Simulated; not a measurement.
Timings for CH2AlBF2: BLYP, CCSD(T) and more

CH2AlBF2 (SMILES F[CH]1[BH][Al]1[F]) has 7 atoms, and is taken here as neutral and with spin multiplicity 1. A run at the CCSD(T)/def2-TZVPP level (194 basis functions) finished in 76 s, on 2 threads of an Arm Neoverse V2. Every run below took under five minutes.

Neighbour distances include: Al–F 1.64 Å, Al–C 2.33 Å, Al–B 1.98 Å, C–F 1.35 Å. Single points, computed with an electronic-structure code. Hardware for each run: 2 threads of an Arm Neoverse V2.

Method     Basis                       Energy (hartree)  Correlation energy (hartree)  HOMO–LUMO gap (eV)  Dipole (D)  Wall time  Notes
BLYP-D4    def2-TZVPP (194 functions)  −506.37648        –                             2.98                –           2.2 s
revPBE-D4  def2-TZVPP (194 functions)  −506.27512        –                             3.12                –           2.1 s
B97M-V     def2-TZVPP (194 functions)  −506.27767        –                             3.46                –           11 s
r²SCAN-D4  def2-TZVPP (194 functions)  −506.24923        –                             3.54                2.37        5.5 s      also forces
BHLYP-D4   def2-TZVPP (194 functions)  −506.28825        –                             6.59                –           3.0 s
HSE06-D4   def2-TZVPP (194 functions)  −505.99338        –                             4.16                –           3.1 s
PBE0-D4    def2-TZVPP (194 functions)  −506.01132        –                             4.92                –           2.9 s
PBE-QIDH   def2-TZVPP (194 functions)  −505.87924        –                             –                   –           5.5 s      9 frozen orbitals
MP2        def2-QZVPP (358 functions)  −505.54256        −0.90935                      –                   –           17 s       9 frozen orbitals
RPA@PBE    def2-TZVPP (194 functions)  −505.86855        −1.31605                      –                   –           6.0 s      9 frozen orbitals
CCSD(T)    def2-TZVPP (194 functions)  −505.50417        −0.88995                      –                   –           76 s       9 frozen orbitals

With matching settings and hardware, PBE-QIDH/def2-TZVPP took about 2.5 times as long as BLYP-D4/def2-TZVPP, RPA@PBE/def2-TZVPP about 2.7 times and CCSD(T)/def2-TZVPP about 34 times. No ratio to BLYP-D4/def2-TZVPP is drawn for r²SCAN-D4/def2-TZVPP or MP2/def2-QZVPP, since the runs differ in settings.

The CCSD(T)/def2-TZVPP run was launched with:
    dft run in.yaml --threads 2 --pin off --events-out ev --progress --plain --max-ram 4352MiB

Times are wall-clock times, each measured once on a host shared with other jobs, which makes it rough. The program was a development build of December 2026, and later builds may differ in speed. Unless noted, its times include a search for a lower state from other starts. The results hold for the settings shown, and need not be converged.
